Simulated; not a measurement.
# BSi2H: results and run times by method

BSi2H (SMILES B=[Si]=[Si]) has 4 atoms, and is taken here as neutral and with spin multiplicity 1. A run at the r²SCAN-D4/def2-SVP level (55 basis functions) needed 3.3 s, on 1 thread of an Intel Xeon at 2.5 GHz (Skylake/Cascade Lake).

Neighbour distances: Si–Si 2.16 Å, B–Si 1.79 Å, B–H 1.16 Å. Single points, run with an electronic-structure code. Each run used 1 thread of an Intel Xeon at 2.5 GHz (Skylake/Cascade Lake).

| Method | Basis | Energy (hartree) | HOMO–LUMO gap (eV) | Wall time | Notes |
| --- | --- | --- | --- | --- | --- |
| r²SCAN-D4 | def2-SVP (55 functions) | −603.99680 | 1.75 | 3.3 s | no search from other starts |
| HF | STO-3G (24 functions) | −595.85597 | – | 3.9 s |  |

No cost ratio is given, since the runs differ in settings. A busy host probably lengthened the runs of r²SCAN-D4/def2-SVP and HF/STO-3G.

The r²SCAN-D4/def2-SVP run was launched with `dft run input.yaml --threads 1 --pin off --max-ram 2610MiB --events-out events.jsonl --progress --plain --runs-dir runs`.

Times are wall-clock times, each measured once on a host shared with other jobs, which makes it rough. The program was a development build of December 2026, and later builds may differ in speed. Unless noted, its times include a search for a lower state from other starts. The results hold for the settings shown, and need not be converged.
